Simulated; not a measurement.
# The cost of calculations on HfTiGe4

The system is a crystal of composition HfTiGe4. A relaxation of cell and atoms at the r²SCAN level (12 atoms, 8×6×6 k mesh) needed 6.5 min, on 2 threads of an Intel Xeon Platinum 8488C (Sapphire Rapids). Every run below took under ten minutes.

Starting cell: 12 atoms, space group F222, edges of 5.122, 6.253 and 6.253 Å, angles of 91°, 90° and 90°, 16.68 Å³ per atom. Relaxation of cell and atoms, computed with an electronic-structure code. Settings: plane waves to 500 eV with PAW; an 8×6×6 k mesh; no spin polarisation. r²SCAN took 6.5 min on 2 threads of an Intel Xeon Platinum 8488C (Sapphire Rapids). Result: relaxed volume 16.77 Å³/atom, no gap.

Starting cell: 12 atoms, space group F222, edges of 5.083, 6.212 and 6.212 Å, angles of 91.5°, 90° and 90°, 16.34 Å³ per atom. Relaxation of cell and atoms, computed with an electronic-structure code. Settings: plane waves to 420 eV with PAW; an 8×6×6 k mesh; no spin polarisation. PBEsol took 7.2 min on 2 threads of an Arm Neoverse V1. Result: relaxed volume 16.42 Å³/atom, no gap.

The r²SCAN run was launched with `dft run input.yaml --threads 2 --pin off --max-ram 5120MiB --backend cpu --events-out ev --progress --plain --runs-dir out`.

Each time is the wall time of a single run on a shared host, where other jobs can slow it. The program was a development build of December 2026, and later builds may differ in speed. The results hold for the settings shown, and need not be converged.
